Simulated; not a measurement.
# Timings for Mg7GaAl15O32: PBEsol and r²SCAN

The system is a supercell of composition Mg7GaAl15O32. A run at the r²SCAN level (55 atoms, 1×1×1 shifted k mesh) took 8.3 s, on one NVIDIA H100 GPU and 2 threads of an AMD EPYC 7R13 (Zen 3).

Cell: 55 atoms, edges of 8.106 Å, angles of 90°, 9.68 Å³ per atom. Single point with forces, populations and analysis of states, computed with an electronic-structure code. Settings: plane waves to 500 eV with PAW; a 1×1×1 shifted k mesh; no spin polarisation; symmetry off. r²SCAN took 8.3 s on one NVIDIA H100 GPU and 2 threads of an AMD EPYC 7R13 (Zen 3). Result: no gap, largest force 0.075 eV/Å.

Starting cell: 55 atoms, edges of 8.106 Å, angles of 90°, 9.68 Å³ per atom. Its atoms' positions may differ from those above. Relaxation of the atoms, run with an electronic-structure code. Further output: populations. Settings: plane waves to 420 eV with PAW; a 1×1×1 shifted k mesh; no spin polarisation; symmetry off. PBEsol took 12 s on one NVIDIA H100 GPU and 2 threads of an AMD EPYC 7R13 (Zen 3). Result: no gap.

The r²SCAN run was launched with `dft run in.yaml --threads 2 --pin off --max-ram 20900MiB --runs-dir r --events-out ev --progress --plain --backend cuda --devices 0, --max-vram 18GiB`.

Each time is the wall time of a single run on a shared host, where other jobs can slow it. Other jobs may have used the GPU too. The program was a development build of December 2026, and later builds may differ in speed. The 1×1×1 mesh is coarse, and a denser one would cost more. Results belong to these settings; their convergence is not shown here.
